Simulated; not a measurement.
Timings for CH2Co: PBE, CCSD(T) and more

CH2Co has 4 atoms, and is taken here as neutral and with spin multiplicity 4, which need not be its ground state. A run at the CCSD(T)/def2-SVP level (55 basis functions) needed 2.4 min, on 1 thread of an Arm Neoverse V1. Every run below took under five minutes.

Neighbour distances: Co–C 1.82 Å, C–H 1.09 Å. Single points, run with an electronic-structure code. Settings: def2-SVP (55 functions). Each one ran with 1 thread of an Arm Neoverse V1.

Method   Energy (hartree)  Correlation energy (hartree)  Wall time  Notes
PBE      −1421.44819       –                             24 s       unrestricted
revPBE   −1421.63712       –                             31 s       unrestricted
r²SCAN   −1421.70570       –                             49 s       unrestricted
HF       −1420.12251       –                             16 s       unrestricted
B3LYP    −1421.78319       –                             19 s       unrestricted
PBE0     −1421.45639       –                             20 s       unrestricted
ωB97M-V  −1421.63175       –                             2.0 min    unrestricted
B2PLYP   −1421.36542       –                             2.5 min    10 frozen orbitals; unrestricted
RPA@PBE  −1420.58780       −0.58448                      47 s       10 frozen orbitals; unrestricted
CCSD(T)  −1420.43056       −0.38488                      2.4 min    10 frozen orbitals; restricted open-shell

No ratio to PBE is drawn for the higher levels, because of different settings or searches for a lower state. ⟨S²⟩ of the unrestricted determinant reaches 4.70, against 3.75 for a pure spin state. The T1 diagnostic reaches 0.093, so coupled cluster is less dependable here than usual.

The CCSD(T) run was launched with:
    dft run in.yaml --threads 1 --pin off --events-out ev --progress --plain --max-ram 2393MiB

Each time is the wall time of a single run on a host shared with other jobs, which makes it rough. The program was a development build of December 2026, and later builds may differ in speed. Unless noted, its times include a search for a lower state from other starts. Results belong to these settings; their convergence is not shown here.
